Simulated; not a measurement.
# The cost of calculations on Rb3Sb

The system is a crystal of composition Rb3Sb. A run at the HSE06 level (8 atoms, 6×6×2 k mesh) took 3.2 min, on one NVIDIA H100 GPU and 2 threads of an AMD EPYC 7R13 (Zen 3). Every run below took under five minutes.

Cell: 8 atoms, space group P6_3/mmc, edges of 6.364, 6.364 and 11.246 Å, angles of 90°, 90° and 120°, 49.31 Å³ per atom. Single points with forces, stress and bands on a path, computed with an electronic-structure code. Settings: a 6×6×2 k mesh; no spin polarisation.

| Method | Basis | Gap (eV) | Pressure (GPa) | Largest force (eV/Å) | Wall time | Hardware | Notes |
| --- | --- | --- | --- | --- | --- | --- | --- |
| PBE | PAW, 420 eV | 0.12 | 0.3 | 0.040 | 35 s | 2 threads, AMD EPYC 7R13 (Zen 3) |  |
| r²SCAN | PAW, 500 eV | 0.45 | 0.0 | 0.004 | 26 s | 2 threads, AMD EPYC 7R13 (Zen 3) |  |
| HSE06 | PAW, 420 eV | 0.61 | 0.1 | 0.021 | 3.2 min | 1 × NVIDIA H100 + 2 threads, AMD EPYC 7R13 (Zen 3) | also fields on a grid |
| PBE0 | PAW, 420 eV | 1.17 | 0.0 | 0.019 | 3.4 min | 1 × NVIDIA H100 + 2 threads, AMD EPYC 7R13 (Zen 3) |  |

No ratio to PBE is drawn for r²SCAN, HSE06 or PBE0, since the runs differ in hardware or settings. The gap is 0.49 eV wider with HSE06 than with PBE.

Starting cell: 8 atoms, space group P6_3/mmc, edges of 6.420, 6.420 and 11.383 Å, angles of 90°, 90° and 120°, 50.79 Å³ per atom. Relaxations of cell and atoms, run with an electronic-structure code. Settings: a 6×6×2 k mesh; no spin polarisation. Each run used 2 threads of an AMD EPYC 7R13 (Zen 3).

| Method | Basis | Relaxed volume (Å³/atom) | Gap (eV) | Wall time |
| --- | --- | --- | --- | --- |
| LDA | PAW, 420 eV | 44.40 | 0.05 | 47 s |
| r²SCAN | PAW, 500 eV | 49.31 | 0.45 | 97 s |

No cost ratio is given, since the runs differ in settings.

The r²SCAN (relaxation) run was launched with `dft run input.yaml --threads 2 --pin off --max-ram 29491MiB --backend cpu --events-out ev --progress --plain --runs-dir out`.

Each time is the wall time of a single run on a host shared with other jobs, which makes it rough. Other jobs may have used the GPU too. The program was a development build of December 2026, and later builds may differ in speed. Gaps are read on the k mesh, which can miss the band edges. Results belong to these settings; their convergence is not shown here.
